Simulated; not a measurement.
# Timings for PtZn2O3: PBE and r²SCAN

The system is a crystal of composition PtZn2O3. A run at the r²SCAN level (6 atoms, 12×12×4 k mesh) needed 46 s, on 1 thread of an Intel Xeon at 2.7 GHz.

Cell: 6 atoms, space group P3m1, edges of 3.337, 3.337 and 9.878 Å, angles of 90°, 90° and 120°, 15.87 Å³ per atom. Single points with forces and stress, run with an electronic-structure code. Settings: a 12×12×4 k mesh; no spin polarisation. Hardware for each run: 1 thread of an Intel Xeon at 2.7 GHz.
- PBE (plane waves to 420 eV with PAW; also bands on a path, DOS, Bader charges, populations and fields on a grid): 2.3 min; no gap, pressure 0.0 GPa, largest force 0.002 eV/Å
- r²SCAN (plane waves to 500 eV with PAW): 46 s; no gap, pressure −4.0 GPa, largest force 0.328 eV/Å

No cost ratio is given, since the runs differ in settings.

The r²SCAN run was launched with `dft run input.yaml --threads 1 --pin off --max-ram 2560MiB --backend cpu --events-out ev --progress --plain --runs-dir out`.

Each time is the wall time of a single run on a host shared with other jobs, which makes it rough. The times of the program are those of a development build of December 2026. Results belong to these settings; their convergence is not shown here.
